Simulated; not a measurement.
# C4H9BO: results and run times by method

C4H9BO (SMILES CC1[BH2-][O+]=CC1) has 15 atoms, and is taken here as neutral and with spin multiplicity 1. A run at the CCSD(T)/def2-SVP level (129 basis functions) finished in 59 s, on 2 threads of an Intel Xeon at 2.5 GHz (Skylake/Cascade Lake). Every run below took under five minutes.

Neighbour distances include: C–O 1.25 Å, B–O 1.63 Å, C–C 1.48 to 1.55 Å, B–C 1.64 Å. Single points, run with an electronic-structure code. Each one ran with 2 threads of an Intel Xeon at 2.5 GHz (Skylake/Cascade Lake).

| Method | Basis | Energy (hartree) | Correlation energy (hartree) | Wall time | Notes |
| --- | --- | --- | --- | --- | --- |
| MP2 | def2-TZVPP (312 functions) | −257.35541 | −1.02475 | 38 s | 6 frozen orbitals |
| CCSD(T) | def2-SVP (129 functions) | −256.97244 | −0.92873 | 59 s | 6 frozen orbitals |

No ratio is drawn from the two times, since the runs differ in settings.

Another geometry was used too. Neighbour distances include: C–O 1.23 Å, B–O 1.55 Å, C–C 1.48 to 1.54 Å, B–C 1.65 Å. Single point, run with an electronic-structure code. Settings: def2-SVP (129 functions); no search from other starts. r²SCAN-D4 took 8.8 s on 2 threads of an Intel Xeon at 2.5 GHz (Skylake/Cascade Lake). Result: energy −257.55068 hartree, HOMO–LUMO gap 3.33 eV.

The CCSD(T)/def2-SVP run was launched with `dft run input.yaml --threads 2 --pin off --max-ram 5220MiB --events-out events.jsonl --progress --plain --runs-dir runs`.

Each time is the wall time of a single run on a shared host, where other jobs can slow it. The program was a development build of December 2026, and later builds may differ in speed. Unless noted, its times include a search for a lower state from other starts. The results hold for the settings shown, and need not be converged.
